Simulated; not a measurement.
# C6H4HfO: results and run times by method

C6H4HfO has 12 atoms, and is taken here with a charge of −1 and with spin multiplicity 2. A run at the PBE0/def2-SVPD level (210 basis functions) took 22 s, on 2 threads of an Arm Neoverse V2. Every run below took under five minutes.

Neighbour distances include: Hf–O 1.89 Å, Hf–C 2.19 Å, C–C 1.23 Å, O–H 0.96 Å. Single point, computed with an electronic-structure code. Settings: def2-SVPD (210 functions); unrestricted; no search from other starts; core potential. PBE0 took 22 s on 2 threads of an Arm Neoverse V2. Result: energy −353.58845 hartree.

Another geometry was used too. Neighbour distances include: Hf–O 1.89 Å, Hf–C 2.18 Å, C–C 1.22 Å, O–H 0.95 Å. Single point with forces, computed with an electronic-structure code. Settings: def2-mTZVP (186 functions); unrestricted; core potential. ωB97 took 2.4 min on 4 threads of an Arm Neoverse V2. Result: energy −354.20243 hartree.

The PBE0/def2-SVPD run was launched with `dft run input.yaml --threads 2 --pin off --max-ram 6090MiB --events-out events.jsonl --progress --plain --runs-dir runs`.

Times are wall-clock times, each measured once on a host shared with other jobs, which makes it rough. The times of the program are those of a development build of December 2026. Unless noted, its times include a search for a lower state from other starts. Results belong to these settings; their convergence is not shown here.
